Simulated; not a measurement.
# Ge2O2: results and run times by method

Ge2O2 has 4 atoms, and is taken here with a charge of +1 and with spin multiplicity 4, which need not be its ground state. A run at the CCSD(T)/def2-SVP level (92 basis functions) took 12 s, on 4 threads of an Arm Neoverse V2, building on an earlier run.

Neighbour distances: Ge–O 1.89 Å. Single points, run with an electronic-structure code. Settings: unrestricted; no search from other starts; started from an earlier run. Hardware for each run: 4 threads of an Arm Neoverse V2.

| Method | Basis | Energy (hartree) | Correlation energy (hartree) | Wall time | Notes |
| --- | --- | --- | --- | --- | --- |
| BLYP-D4 | def2-TZVP (158 functions) | −4304.28808 | – | 2.2 s |  |
| PBE-D4 | def2-TZVP (158 functions) | −4303.38551 | – | 2.4 s |  |
| r²SCAN-D4 | def2-TZVP (158 functions) | −4304.05452 | – | 12 s |  |
| HF | def2-TZVP (158 functions) | −4300.18944 | – | 4.5 s |  |
| LC-ωPBE | def2-TZVP (158 functions) | −4303.45609 | – | 6.0 s |  |
| PBE0-D4 | def2-TZVP (158 functions) | −4303.45327 | – | 3.8 s |  |
| ωB97M-V | def2-TZVP (158 functions) | −4303.86758 | – | 28 s |  |
| B2PLYP | def2-TZVP (158 functions) | −4303.30750 | – | 4.9 s | 20 frozen orbitals |
| MP2 | def2-TZVP (158 functions) | −4301.02426 | −0.83476 | 3.0 s | 20 frozen orbitals |
| RPA@PBE | def2-TZVP (158 functions) | −4301.41799 | −1.36891 | 3.9 s | 20 frozen orbitals |
| CCSD(T) | def2-SVP (92 functions) | −4300.21388 | −0.75234 | 12 s | 20 frozen orbitals |

No ratio to PBE-D4/def2-TZVP is drawn for the higher levels, because of different settings or a start from an earlier run.

The CCSD(T)/def2-SVP run was launched with `dft run in.yaml --threads 4 --pin off --events-out ev --progress --plain --max-ram 3916MiB`.

Times are wall-clock times, each measured once on a host shared with other jobs, which makes it rough. The program was a development build of December 2026, and later builds may differ in speed. Results belong to these settings; their convergence is not shown here.
